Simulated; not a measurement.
What PBE and CCSD(T) cost for CH9BSSi2

CH9BSSi2 (SMILES BC([SiH3])S[SiH3]) has 14 atoms, and is taken here as neutral and with spin multiplicity 1. A run at the CCSD(T)/def2-TZVPP level (314 basis functions) finished in 17 min, on 4 threads of an Arm Neoverse V1.

Neighbour distances include: Si–S 2.13 Å, C–S 1.82 Å, Si–C 1.92 Å, B–C 1.53 Å. Single points, run with an electronic-structure code. Each run used 4 threads of an Arm Neoverse V1.

Method     Basis                       Energy (hartree)  Correlation energy (hartree)  HOMO–LUMO gap (eV)  Dipole (D)  Wall time  Notes
PBE-D4     def2-TZVPP (314 functions)  −1045.01308       –                             3.17                1.37        4.5 s      also forces
r²SCAN-D4  def2-TZVPP (314 functions)  −1045.46528       –                             3.71                1.41        9.0 s      also forces
PBE0-D4    def2-TZVPP (314 functions)  −1045.12441       –                             5.24                –           6.5 s
ωB97M-V    def2-TZVPP (314 functions)  −1045.47108       –                             9.28                1.39        22 s       also forces
ωB97X-V    def2-TZVPP (314 functions)  −1045.42486       –                             9.67                –           15 s
B2PLYP     def2-TZVPP (314 functions)  −1045.14679       –                             –                   –           11 s       17 frozen orbitals
MP2        def2-QZVPP (594 functions)  −1044.03417       −0.76179                      –                   –           43 s       17 frozen orbitals
CCSD(T)    def2-TZVPP (314 functions)  −1044.05922       −0.81933                      –                   –           17 min     17 frozen orbitals

At the same numerical settings on the same kind of machine, r²SCAN-D4/def2-TZVPP took about 2.0 times as long as PBE-D4/def2-TZVPP, and ωB97M-V/def2-TZVPP about 4.9 times. No ratio to PBE-D4/def2-TZVPP is drawn for the other higher levels, since the runs differ in settings.

The CCSD(T)/def2-TZVPP run was launched with:
    dft run in.yaml --threads 4 --pin off --events-out ev --progress --plain --max-ram 10444MiB

Each time is the wall time of a single run on a shared host, where other jobs can slow it. The times of the program are those of a development build of December 2026. Unless noted, its times include a search for a lower state from other starts. Results belong to these settings; their convergence is not shown here.
